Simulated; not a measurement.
# Timings for C7H7Cl: HF and r²SCAN

C7H7Cl (SMILES CC12C=CC1C=C2Cl) has 15 atoms, and is taken here as neutral and with spin multiplicity 1. A run at the r²SCAN-D4/def2-SVP level (151 basis functions) took 2.1 s, on 4 threads of an Arm Neoverse V1. Every run below took under ten seconds.

Neighbour distances: C–Cl 1.70 Å, C–C 1.33 to 1.57 Å, C–H 1.07 to 1.09 Å. Single points, run with an electronic-structure code. Hardware for each run: 4 threads of an Arm Neoverse V1.

| Method | Basis | Energy (hartree) | Wall time | Notes |
| --- | --- | --- | --- | --- |
| r²SCAN-D4 | def2-SVP (151 functions) | −730.50671 | 2.1 s | no search from other starts |
| HF | STO-3G (51 functions) | −720.35935 | 0.24 s |  |

No cost ratio is given, since the runs differ in settings.

The r²SCAN-D4/def2-SVP run was launched with `dft run input.yaml --threads 4 --pin off --max-ram 7830MiB --events-out events.jsonl --progress --plain --runs-dir runs`.

Each time is the wall time of a single run on a shared host, where other jobs can slow it. The program was a development build of December 2026, and later builds may differ in speed. Unless noted, its times include a search for a lower state from other starts. The results hold for the settings shown, and need not be converged.
